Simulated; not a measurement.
# The cost of calculations on Ge3H5

Ge3H5 has 8 atoms, and is taken here with a charge of −1 and with spin multiplicity 3, which need not be its ground state. A run at the PBE0-D4/def2-TZVPD level (207 basis functions) finished in 11 s, on 4 threads of an Arm Neoverse V1. Every run below took under a minute.

Neighbour distances: Ge–Ge 2.42 Å, Ge–H 1.59 to 1.60 Å. Single points, computed with an electronic-structure code. Settings: def2-TZVPD (207 functions); unrestricted; no search from other starts. Each one ran with 4 threads of an Arm Neoverse V1.

| Method | Energy (hartree) | Wall time | Notes |
| --- | --- | --- | --- |
| PBE-D4 | −6233.06086 | 6.0 s | started from an earlier run |
| r²SCAN-D4 | −6233.97860 | 15 s | started from an earlier run |
| PBE0-D4 | −6233.21907 | 11 s |  |

No ratio to PBE-D4 is drawn for r²SCAN-D4 or PBE0-D4, because of different settings or a start from an earlier run. The highest filled level lies above zero in at least one run, where the extra charge is then held only by the finite basis.

The PBE0-D4 run was launched with `dft run in.yaml --threads 4 --pin off --events-out ev --progress --plain --max-ram 3916MiB`.

Each time is the wall time of a single run on a shared host, where other jobs can slow it. The program was a development build of December 2026, and later builds may differ in speed. Results belong to these settings; their convergence is not shown here.
